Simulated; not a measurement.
# C24H12 at 3 levels of theory: results, times and hardware

C24H12 has 36 atoms, and is taken here with a charge of +1 and with spin multiplicity 2. A run at the B3LYP/def2-TZVP level (816 basis functions) needed 13 min, on 8 threads of an Arm Neoverse V2.

Neighbour distances: C–C 1.37 to 1.44 Å, C–H 1.09 Å. Single points, computed with an electronic-structure code. Settings: def2-TZVP (816 functions); unrestricted. Each run used 8 threads of an Arm Neoverse V2.
- PBE: 2.0 min; energy −920.78815 hartree
- B3LYP: 13 min; energy −921.94891 hartree
- PBE0: 13 min; energy −920.86044 hartree

No ratio to PBE is drawn for B3LYP or PBE0, because of searches for a lower state.

The B3LYP run was launched with `dft run input.yaml --threads 8 --pin off --max-ram 20480MiB --backend cpu --events-out ev --progress --plain --runs-dir out`.

Each time is the wall time of a single run on a host shared with other jobs, which makes it rough. The times of the program are those of a development build of December 2026. Unless noted, its times include a search for a lower state from other starts. The results hold for the settings shown, and need not be converged.
